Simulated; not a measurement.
The cost of calculations on C3H9AlF3N

C3H9AlF3N has 17 atoms, and is taken here as neutral and with spin multiplicity 1. A run at the CCSD(T)/def2-TZVPP level finished in 14 s, on one NVIDIA H100 GPU and 4 threads of an AMD EPYC 7R13 (Zen 3).

Neighbour distances: Al–F 1.67 Å, Al–N 1.99 Å, C–N 1.47 Å, C–H 1.10 Å. Single points, run with an electronic-structure code. Settings: def2-TZVPP.

Method     Energy (hartree)  Dipole (D)  Wall time  Hardware                                                Notes
LDA        −712.40575        5.93        3.0 s      8 threads, Intel Xeon Platinum 8488C (Sapphire Rapids)  also forces
PBE-D4     −716.28784        5.89        3.2 s      8 threads, Intel Xeon Platinum 8488C (Sapphire Rapids)  also forces
B97M-V     −716.76617        5.88        9.0 s      8 threads, Intel Xeon Platinum 8488C (Sapphire Rapids)  also forces
r²SCAN-D4  −716.69390        5.97        5.4 s      8 threads, Intel Xeon Platinum 8488C (Sapphire Rapids)  also forces
B3LYP-D4   −716.99457        6.01        5.8 s      8 threads, Intel Xeon Platinum 8488C (Sapphire Rapids)  also forces
PBE0-D4    −716.33663        6.03        7.1 s      8 threads, Intel Xeon Platinum 8488C (Sapphire Rapids)  also forces
ωB97M-V    −716.76627        6.00        12 s       8 threads, Intel Xeon Platinum 8488C (Sapphire Rapids)  also forces
PBE-QIDH   −716.19206        –           10 s       8 threads, Intel Xeon Platinum 8488C (Sapphire Rapids)
MP2        −715.60689        –           8.6 s      8 threads, Intel Xeon Platinum 8488C (Sapphire Rapids)
CCSD(T)    −715.70308        –           14 s       1 × NVIDIA H100 + 4 threads, AMD EPYC 7R13 (Zen 3)

At the same numerical settings on the same kind of machine, r²SCAN-D4 took about 1.7 times as long as PBE-D4, and ωB97M-V about 3.7 times. No ratio to PBE-D4 is drawn for PBE-QIDH, MP2 or CCSD(T), since the runs differ in hardware or settings.

The MP2 run was launched with:
    dft run input.yaml --threads 8 --pin off --max-ram 18432MiB --backend cpu --events-out ev --progress --plain --runs-dir out

Times are wall-clock times, each measured once on a host shared with other jobs, which makes it rough. Other jobs may have used the GPU too. The times of the program are those of a development build of December 2026. Unless noted, its times include a search for a lower state from other starts. Results belong to these settings; their convergence is not shown here.
